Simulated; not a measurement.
# C2FO at 2 levels of theory: results, times and hardware

C2FO (SMILES [C]O[C]F) has 4 atoms, and is taken here as neutral and with spin multiplicity 2. A run at the r²SCAN-D4/def2-SVP level (56 basis functions) took 1.4 s, on 1 thread of an Intel Xeon Platinum 8488C (Sapphire Rapids). Every run below took under ten seconds.

Neighbour distances: C–F 1.34 Å, C–O 1.17 to 1.28 Å. Single points, run with an electronic-structure code. Settings: unrestricted. Each one ran with 1 thread of an Intel Xeon Platinum 8488C (Sapphire Rapids).

| Method | Basis | Energy (hartree) | Wall time | Notes |
| --- | --- | --- | --- | --- |
| r²SCAN-D4 | def2-SVP (56 functions) | −250.71048 | 1.4 s | no search from other starts |
| HF | STO-3G (20 functions) | −246.44454 | 0.40 s |  |

No cost ratio is given, since the runs differ in settings.

The r²SCAN-D4/def2-SVP run was launched with `dft run input.yaml --threads 1 --pin off --max-ram 2610MiB --events-out events.jsonl --progress --plain --runs-dir runs`.

Times are wall-clock times, each measured once on a host shared with other jobs, which makes it rough. The times of the program are those of a development build of December 2026. Unless noted, its times include a search for a lower state from other starts. The results hold for the settings shown, and need not be converged.
